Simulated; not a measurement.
In2N2H4I4: results and run times by method

In2N2H4I4 has 12 atoms, and is taken here as neutral and with spin multiplicity 1. A run at the MP2/def2-SVP level (204 basis functions) finished in 9.5 s, on 4 threads of an Intel Xeon Platinum 8259CL (Cascade Lake), building on an earlier run. Every run below took under a minute.

Neighbour distances: In–I 2.68 Å, In–In 3.30 Å, In–N 2.21 Å, N–H 1.02 Å. Single points, computed with an electronic-structure code. Settings: no search from other starts; core potential; started from an earlier run. Each run used 4 threads of an Intel Xeon Platinum 8259CL (Cascade Lake).

Method      Basis                      Energy (hartree)  Correlation energy (hartree)  HOMO–LUMO gap (eV)  Wall time  Notes
PBE-D4      def2-TZVP (386 functions)  −1683.23376       –                             3.31                8.0 s
r²SCAN-D4   def2-TZVP (386 functions)  −1683.95802       –                             3.79                15 s
PBE0-D4     def2-TZVP (386 functions)  −1683.34637       –                             5.21                39 s       also forces
r²SCAN0-D4  def2-TZVP (386 functions)  −1683.77887       –                             5.50                31 s
PBE-QIDH    def2-TZVP (386 functions)  −1682.30320       –                             –                   44 s       26 frozen orbitals
MP2         def2-SVP (204 functions)   −1677.50982       −0.99611                      –                   9.5 s      26 frozen orbitals

No ratio to PBE-D4/def2-TZVP is drawn for the higher levels, because of different settings or a start from an earlier run.

The MP2/def2-SVP run was launched with:
    dft run in.yaml --threads 4 --pin off --events-out ev --progress --plain --max-ram 6963MiB

Times are wall-clock times, each measured once on a host shared with other jobs, which makes it rough. The times of the program are those of a development build of December 2026. Results belong to these settings; their convergence is not shown here.
